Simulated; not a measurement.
# How long does CCSD(T) take for C2HFN?

C2HFN (SMILES N#C[CH+]F) has 5 atoms, and is taken here with a charge of +1 and with spin multiplicity 1. A run at the CCSD(T)/def2-TZVPP level (138 basis functions) needed 41 s, on 1 thread of an Intel Xeon at 2.5 GHz (Skylake/Cascade Lake). Every run below took under a minute.

Neighbour distances: C–F 1.26 Å, C–N 1.18 Å, C–C 1.41 Å, C–H 1.12 Å. Single points, run with an electronic-structure code. Each run used 1 thread of an Intel Xeon at 2.5 GHz (Skylake/Cascade Lake).

| Method | Basis | Energy (hartree) | Correlation energy (hartree) | HOMO–LUMO gap (eV) | Wall time | Notes |
| --- | --- | --- | --- | --- | --- | --- |
| PBE0 | def2-TZVPD (160 functions) | −230.79933 | – | 5.41 | 6.0 s | also forces |
| CCSD(T) | def2-TZVPP (138 functions) | −230.63644 | −0.75893 | – | 41 s | 4 frozen orbitals |

No ratio is drawn from the two times, since the runs differ in settings.

Another geometry was used too. Neighbour distances: C–F 1.25 Å, C–N 1.15 Å, C–C 1.40 Å, C–H 1.11 Å. Single point, run with an electronic-structure code. Settings: def2-SVP (61 functions); no search from other starts. r²SCAN-D4 took 1.9 s on 1 thread of an Intel Xeon at 2.5 GHz (Skylake/Cascade Lake). Result: energy −230.66104 hartree.

The CCSD(T)/def2-TZVPP run was launched with `dft run input.yaml --threads 1 --pin off --max-ram 2610MiB --events-out events.jsonl --progress --plain --runs-dir runs`.

Times are wall-clock times, each measured once on a shared host, where other jobs can slow it. The times of the program are those of a development build of December 2026. Unless noted, its times include a search for a lower state from other starts. The results hold for the settings shown, and need not be converged.
